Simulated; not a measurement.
# C2H5BrSi at 2 levels of theory: results, times and hardware

C2H5BrSi (SMILES C=C([SiH3])Br) has 9 atoms, and is taken here as neutral and with spin multiplicity 3, which need not be its ground state. A run at the PBE0/def2-TZVPD level (219 basis functions) needed 11 s, on 2 threads of an Intel Xeon at 2.7 GHz. Every run below took under a minute.

Neighbour distances include: C–Br 1.93 Å, Si–C 1.88 Å, C–C 1.34 Å, Si–H 1.49 Å. Single point, run with an electronic-structure code. Settings: def2-TZVPD (219 functions); unrestricted. PBE0 took 11 s on 2 threads of an Intel Xeon at 2.7 GHz. Result: energy −2942.21441 hartree.

Another geometry was used too. Neighbour distances include: C–Br 1.93 Å, Si–C 1.89 Å, C–C 1.32 Å, Si–H 1.46 Å. Single point, computed with an electronic-structure code. Settings: def2-SVP (103 functions); unrestricted; no search from other starts. r²SCAN-D4 took 3.0 s on 2 threads of an Intel Xeon at 2.7 GHz. Result: energy −2942.14612 hartree.

The PBE0/def2-TZVPD run was launched with `dft run input.yaml --threads 2 --pin off --max-ram 5220MiB --events-out events.jsonl --progress --plain --runs-dir runs`.

Times are wall-clock times, each measured once on a shared host, where other jobs can slow it. The times of the program are those of a development build of December 2026. Unless noted, its times include a search for a lower state from other starts. Results belong to these settings; their convergence is not shown here.
